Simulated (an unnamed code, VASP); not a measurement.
# How long does r²SCAN take for SiSb2?

The system is a crystal of composition SiSb2. A relaxation of cell and atoms at the r²SCAN level (6 atoms, 10×10×4 k mesh) needed 77 min in VASP, with 1 MPI rank on an AMD EPYC (Zen 5).

Starting cell: 6 atoms, space group P4_2/nmc, edges of 3.927, 3.927 and 10.877 Å, angles of 90°, 27.96 Å³ per atom. Relaxation of cell and atoms, run with VASP 6.6.1. Settings: plane waves to 550 eV with PAW (Sb, Si); a 10×10×4 k mesh; no spin polarisation. r²SCAN took 77 min with 1 MPI rank on an AMD EPYC (Zen 5). Result: relaxed volume 27.65 Å³/atom, no gap.

The time of r²SCAN includes a first relaxation with PBE, which took 12 min.

Starting cell: 6 atoms, space group P4_2/nmc, edges of 3.762, 3.762 and 10.850 Å, angles of 90°, 25.60 Å³ per atom. Relaxation of cell and atoms, computed with the unnamed code. Settings: plane waves to 420 eV with PAW; a 4×4×2 k mesh; no spin polarisation; PBE. Result: relaxed volume 28.63 Å³/atom, no gap.

Each step of the r²SCAN run was launched with `mpirun -np 1 vasp_std > vasp.out`.

Each time is the wall time of a single run on a host shared with other jobs, which makes it rough. The results hold for the settings shown, and need not be converged.
